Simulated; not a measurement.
# Timings for SiH2OBr: PBE, CCSD(T) and more

SiH2OBr has 5 atoms, and is taken here with a charge of +1 and with spin multiplicity 1. A run at the CCSD(T)/def2-TZVPP level (149 basis functions) took 25 s, on 2 threads of an Arm Neoverse V2.

Neighbour distances: Si–Br 2.09 Å, Si–O 1.57 Å, Si–H 1.47 Å, O–H 0.97 Å. Single points, computed with an electronic-structure code. Settings: def2-TZVPP (149 functions). Each run used 2 threads of an Arm Neoverse V2.
- PBE-D4: 1.3 s; energy −2939.28349 hartree
- r²SCAN-D4: 3.1 s; energy −2939.81848 hartree
- B3LYP-D4: 2.0 s; energy −2939.94865 hartree
- PBE0-D4: 1.9 s; energy −2939.39715 hartree, HOMO–LUMO gap 6.89 eV
- ωB97M-V: 7.5 s; energy −2939.71097 hartree
- CCSD(T) (15 frozen orbitals): 25 s; energy −2937.87242 hartree, correlation energy −0.64574 hartree

On like hardware and at like settings, r²SCAN-D4 took about 2.4 times as long as PBE-D4, ωB97M-V about 5.8 times and CCSD(T) about 19 times.

The CCSD(T) run was launched with `dft run in.yaml --threads 2 --pin off --events-out ev --progress --plain --max-ram 4352MiB`.

Times are wall-clock times, each measured once on a shared host, where other jobs can slow it. The program was a development build of December 2026, and later builds may differ in speed. Unless noted, its times include a search for a lower state from other starts. The results hold for the settings shown, and need not be converged.
